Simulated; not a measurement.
# C4H6Si at 2 levels of theory: results, times and hardware

C4H6Si (SMILES C=C1C=C[SiH2]1) has 11 atoms, and is taken here as neutral and with spin multiplicity 1. A geometry optimisation at the PBE0-D4/def2-TZVP level (197 basis functions) finished in 24 s, on 4 threads of an Arm Neoverse V1.

Neighbour distances at the start: Si–C 1.89 to 1.91 Å, C–C 1.35 to 1.48 Å, Si–H 1.51 Å, C–H 1.10 to 1.11 Å. Geometry optimisation, run with an electronic-structure code. Settings: def2-TZVP (197 functions). PBE0-D4 took 24 s on 4 threads of an Arm Neoverse V1. Result: energy −445.21462 hartree, dipole 0.58 D.

Neighbour distances at the start: Si–C 1.81 to 1.87 Å, C–C 1.28 to 1.48 Å, Si–H 1.45 to 1.48 Å, C–H 1.06 to 1.15 Å. Geometry optimisation, run with an electronic-structure code. Settings: def2-SVP (104 functions). PBE-D4 took 10 s on 4 threads of an Arm Neoverse V1. Result: energy −444.89990 hartree, dipole 0.43 D.

The PBE0-D4/def2-TZVP run was launched with `dft run in.yaml --threads 4 --pin off --events-out ev --progress --plain --max-ram 10444MiB`.

Each time is the wall time of a single run on a shared host, where other jobs can slow it. The times of the program are those of a development build of December 2026. Unless noted, its times include a search for a lower state from other starts. Results belong to these settings; their convergence is not shown here.
